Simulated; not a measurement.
# Timings for CH3CuO2: r²SCAN and PBE0

CH3CuO2 (SMILES OC=[O+][CuH-]) has 7 atoms, and is taken here as neutral and with spin multiplicity 3, which need not be its ground state. A run at the PBE0/def2-TZVPD level (192 basis functions) needed 96 s, on 2 threads of an Arm Neoverse N1. Every run below took under five minutes.

Neighbour distances include: Cu–O 1.97 Å, C–O 1.22 to 1.30 Å, Cu–H 1.49 Å, O–H 0.99 Å. Single point, computed with an electronic-structure code. Settings: def2-TZVPD (192 functions); unrestricted. PBE0 took 96 s on 2 threads of an Arm Neoverse N1. Result: energy −1830.36740 hartree.

Another geometry was used too. Neighbour distances include: Cu–O 1.85 Å, C–O 1.22 to 1.31 Å, Cu–H 1.43 Å, O–H 0.98 Å. Single point, run with an electronic-structure code. Settings: def2-SVP (88 functions); unrestricted; no search from other starts. r²SCAN-D4 took 6.9 s on 2 threads of an Arm Neoverse N1. Result: energy −1830.23813 hartree.

The PBE0/def2-TZVPD run was launched with `dft run input.yaml --threads 2 --pin off --max-ram 4350MiB --events-out events.jsonl --progress --plain --runs-dir runs`.

Times are wall-clock times, each measured once on a host shared with other jobs, which makes it rough. The times of the program are those of a development build of December 2026. Unless noted, its times include a search for a lower state from other starts. The results hold for the settings shown, and need not be converged.
